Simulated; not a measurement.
# Timings for C2H7FGeSi: r²SCAN, CCSD(T) and more

C2H7FGeSi (SMILES C=[CH][GeH2][SiH2]F) has 12 atoms, and is taken here as neutral and with spin multiplicity 1. A run at the CCSD(T)/def2-SVP level (127 basis functions) finished in 40 s, on 2 threads of an Intel Xeon at 2.5 GHz (Skylake/Cascade Lake). Every run below took under a minute.

Neighbour distances include: Ge–Si 2.39 Å, Ge–C 1.95 Å, Si–F 1.65 Å, C–C 1.35 Å. Single points, computed with an electronic-structure code. Hardware for each run: 2 threads of an Intel Xeon at 2.5 GHz (Skylake/Cascade Lake).
- MP2 (def2-TZVPP, 281 functions; 17 frozen orbitals): 25 s; energy −2544.62683 hartree, correlation energy −0.95803 hartree
- CCSD(T) (def2-SVP, 127 functions; 17 frozen orbitals): 40 s; energy −2543.93586 hartree, correlation energy −0.85464 hartree

No ratio is drawn from the two times, since the runs differ in settings.

Another geometry was used too. Neighbour distances include: Ge–Si 2.33 Å, Ge–C 1.95 Å, Si–F 1.61 Å, C–C 1.32 Å. Single point, run with an electronic-structure code. Settings: def2-SVP (127 functions); no search from other starts. r²SCAN-D4 took 4.8 s on 2 threads of an Intel Xeon at 2.5 GHz (Skylake/Cascade Lake). Result: energy −2546.16327 hartree, HOMO–LUMO gap 5.95 eV.

The CCSD(T)/def2-SVP run was launched with `dft run input.yaml --threads 2 --pin off --max-ram 5220MiB --events-out events.jsonl --progress --plain --runs-dir runs`.

Times are wall-clock times, each measured once on a host shared with other jobs, which makes it rough. The program was a development build of December 2026, and later builds may differ in speed. Unless noted, its times include a search for a lower state from other starts. The results hold for the settings shown, and need not be converged.
